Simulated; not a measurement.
# What PBE and MP2 cost for C6O6Ta

C6O6Ta has 13 atoms, and is taken here with a charge of −1 and with spin multiplicity 3, which need not be its ground state. A run at the MP2/def2-SVPD level (293 basis functions) needed 33 s, on 4 threads of an Intel Xeon Platinum 8581C (Emerald Rapids), building on an earlier run.

Neighbour distances: Ta–C 2.13 to 2.17 Å, C–O 1.17 to 1.18 Å. Single points, computed with an electronic-structure code. Settings: unrestricted; no search from other starts; core potential; started from an earlier run. Each run used 4 threads of an Intel Xeon Platinum 8581C (Emerald Rapids).
- PBE-D4 (def2-SVP, 200 functions): 4.8 s; energy −735.94045 hartree
- revPBE-D4 (def2-SVP, 200 functions): 4.8 s; energy −736.53552 hartree
- B97M-V (def2-SVP, 200 functions): 15 s; energy −736.43524 hartree
- r²SCAN-D4 (def2-SVP, 200 functions): 9.0 s; energy −736.28147 hartree
- PBE0-D4 (def2-SVP, 200 functions): 9.5 s; energy −735.82496 hartree
- MP2 (def2-SVPD, 293 functions; 12 frozen orbitals): 33 s; energy −734.56501 hartree, correlation energy −2.27452 hartree

No ratio to PBE-D4/def2-SVP is drawn for the higher levels, because of different settings or a start from an earlier run. The highest filled level lies above zero in at least one run, where the extra charge is then held only by the finite basis.

The MP2/def2-SVPD run was launched with `dft run in.yaml --threads 4 --pin off --events-out ev --progress --plain --max-ram 6963MiB`.

Each time is the wall time of a single run on a shared host, where other jobs can slow it. The times of the program are those of a development build of December 2026. The results hold for the settings shown, and need not be converged.
